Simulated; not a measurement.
How long does PBE0 take for C4H7Cl?

C4H7Cl (SMILES CC1(Cl)CC1) has 12 atoms, and is taken here as neutral and with spin multiplicity 3, which need not be its ground state. A run at the PBE0/def2-TZVPD level (257 basis functions) took 26 s, on 2 threads of an Arm Neoverse V2.

Neighbour distances: C–Cl 1.79 Å, C–C 1.50 to 1.51 Å, C–H 1.09 to 1.10 Å. Single point, run with an electronic-structure code. Settings: def2-TZVPD (257 functions); unrestricted. PBE0 took 26 s on 2 threads of an Arm Neoverse V2. Result: energy −616.32541 hartree.

Another geometry was used too. Neighbour distances: C–Cl 1.77 Å, C–C 1.50 Å, C–H 1.08 to 1.09 Å. Single point, run with an electronic-structure code. Settings: def2-SVP (109 functions); unrestricted; no search from other starts. r²SCAN-D4 took 4.8 s on 2 threads of an Arm Neoverse V2. Result: energy −616.19539 hartree.

The PBE0/def2-TZVPD run was launched with:
    dft run input.yaml --threads 2 --pin off --max-ram 5220MiB --events-out events.jsonl --progress --plain --runs-dir runs

Times are wall-clock times, each measured once on a host shared with other jobs, which makes it rough. The times of the program are those of a development build of December 2026. Unless noted, its times include a search for a lower state from other starts. The results hold for the settings shown, and need not be converged.
